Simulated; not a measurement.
# C3H4LiMg at 2 levels of theory: results, times and hardware

C3H4LiMg (SMILES [CH2]1[C]2[CH]3[MgH][Li]123) has 9 atoms, and is taken here as neutral and with spin multiplicity 2. A run at the CCSD(T)/def2-SVP level (89 basis functions) needed 40 s, on 2 threads of an Arm Neoverse N1.

Neighbour distances include: Mg–C 2.29 Å, Li–Mg 2.71 Å, C–C 1.29 to 1.34 Å, Li–C 2.02 to 2.36 Å. Single points, computed with an electronic-structure code. Settings: unrestricted. Each run used 2 threads of an Arm Neoverse N1.

| Method | Basis | Energy (hartree) | Correlation energy (hartree) | Wall time | Notes |
| --- | --- | --- | --- | --- | --- |
| MP2 | def2-TZVPP (200 functions) | −323.67452 | −0.71884 | 19 s | 4 frozen orbitals |
| CCSD(T) | def2-SVP (89 functions) | −323.24368 | −0.49736 | 40 s | 4 frozen orbitals |

No ratio is drawn from the two times, since the runs differ in settings.

The CCSD(T)/def2-SVP run was launched with `dft run input.yaml --threads 2 --pin off --max-ram 4350MiB --events-out events.jsonl --progress --plain --runs-dir runs`.

Each time is the wall time of a single run on a host shared with other jobs, which makes it rough. The program was a development build of December 2026, and later builds may differ in speed. Unless noted, its times include a search for a lower state from other starts. The results hold for the settings shown, and need not be converged.
